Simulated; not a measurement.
# What SVWN5 and CCSD(T) cost for TiBrClF2

TiBrClF2 has 5 atoms, and is taken here with a charge of +1 and with spin multiplicity 2. A run at the CCSD(T)/def2-SVP level (109 basis functions) took 12 min, on 1 thread of an Arm Neoverse V1.

Neighbour distances: Ti–Br 2.33 Å, Ti–Cl 2.17 Å, Ti–F 1.73 Å. Single points, computed with an electronic-structure code. Settings: unrestricted. Hardware for each run: 1 thread of an Arm Neoverse V1.

| Method | Basis | Energy (hartree) | Correlation energy (hartree) | Wall time | Notes |
| --- | --- | --- | --- | --- | --- |
| SVWN5 | def2-SVP (109 functions) | −4074.37037 | – | 32 s |  |
| HF | def2-SVP (109 functions) | −4078.30108 | – | 2.1 min |  |
| B3LYP | 6-31G* (120 functions) | −4083.05012 | – | 1.7 min |  |
| MP2 | def2-SVP (109 functions) | −4079.34931 | −1.04823 | 1.7 min | 21 frozen orbitals |
| CCSD(T) | def2-SVP (109 functions) | −4079.39378 | −1.09270 | 12 min | 21 frozen orbitals |

No ratio to SVWN5/def2-SVP is drawn for B3LYP/6-31G*, MP2/def2-SVP or CCSD(T)/def2-SVP, because of different settings or searches for a lower state. MP2/def2-SVP gives 96 % of the correlation energy of CCSD(T)/def2-SVP.

The CCSD(T)/def2-SVP run was launched with `dft run run.yaml --threads 1 --pin off --max-ram 2610MiB --events-out events.jsonl --progress --plain --runs-dir runs`.

Times are wall-clock times, each measured once on a shared host, where other jobs can slow it. The times of the program are those of a development build of December 2026. Unless noted, its times include a search for a lower state from other starts. The results hold for the settings shown, and need not be converged.
